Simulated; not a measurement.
# What LDA and CCSD(T) cost for BSi2NH8S

BSi2NH8S has 13 atoms, and is taken here as neutral and with spin multiplicity 1. A run at the CCSD(T)/def2-TZVPP level (300 basis functions) needed 2.7 min, on 4 threads of an Intel Xeon 6975P-C (Granite Rapids).

Neighbour distances include: Si–S 2.14 to 2.32 Å, B–S 2.06 Å, Si–N 1.69 Å, B–Si 1.94 Å. Single points, run with an electronic-structure code. Hardware for each run: 4 threads of an Intel Xeon 6975P-C (Granite Rapids).

| Method | Basis | Energy (hartree) | Correlation energy (hartree) | HOMO–LUMO gap (eV) | Dipole (D) | Wall time | Notes |
| --- | --- | --- | --- | --- | --- | --- | --- |
| LDA | def2-TZVPP (300 functions) | −1057.23620 | – | 4.69 | – | 1.4 s |  |
| revPBE-D4 | def2-TZVPP (300 functions) | −1061.52573 | – | 4.83 | – | 2.0 s |  |
| B97M-V | def2-TZVPP (300 functions) | −1061.46652 | – | 5.30 | – | 6.5 s |  |
| r²SCAN-D4 | def2-TZVPP (300 functions) | −1061.58552 | – | 5.28 | 2.63 | 4.1 s | also forces |
| HSE06-D4 | def2-TZVPP (300 functions) | −1061.20931 | – | 5.93 | – | 3.6 s |  |
| PBE0-D4 | def2-TZVPP (300 functions) | −1061.23593 | – | 6.70 | – | 3.2 s |  |
| ωB97X-V | def2-TZVPP (300 functions) | −1061.53614 | – | 10.89 | – | 7.0 s |  |
| B2PLYP | def2-TZVPP (300 functions) | −1061.26276 | – | – | – | 6.0 s | 17 frozen orbitals |
| MP2 | def2-QZVPP (564 functions) | −1060.15243 | −0.82085 | – | – | 19 s | 17 frozen orbitals |
| RPA@PBE | def2-TZVPP (300 functions) | −1060.57703 | −1.34715 | – | – | 4.7 s | 17 frozen orbitals |
| CCSD(T) | def2-TZVPP (300 functions) | −1060.16189 | −0.86349 | – | – | 2.7 min | 17 frozen orbitals |

With matching settings and hardware, B2PLYP/def2-TZVPP took about 4.5 times as long as LDA/def2-TZVPP, RPA@PBE/def2-TZVPP about 3.5 times and CCSD(T)/def2-TZVPP about 120 times. No ratio to LDA/def2-TZVPP is drawn for r²SCAN-D4/def2-TZVPP or MP2/def2-QZVPP, since the runs differ in settings.

The CCSD(T)/def2-TZVPP run was launched with `dft run in.yaml --threads 4 --pin off --events-out ev --progress --plain --max-ram 10444MiB`.

Each time is the wall time of a single run on a shared host, where other jobs can slow it. The times of the program are those of a development build of December 2026. Unless noted, its times include a search for a lower state from other starts. The results hold for the settings shown, and need not be converged.
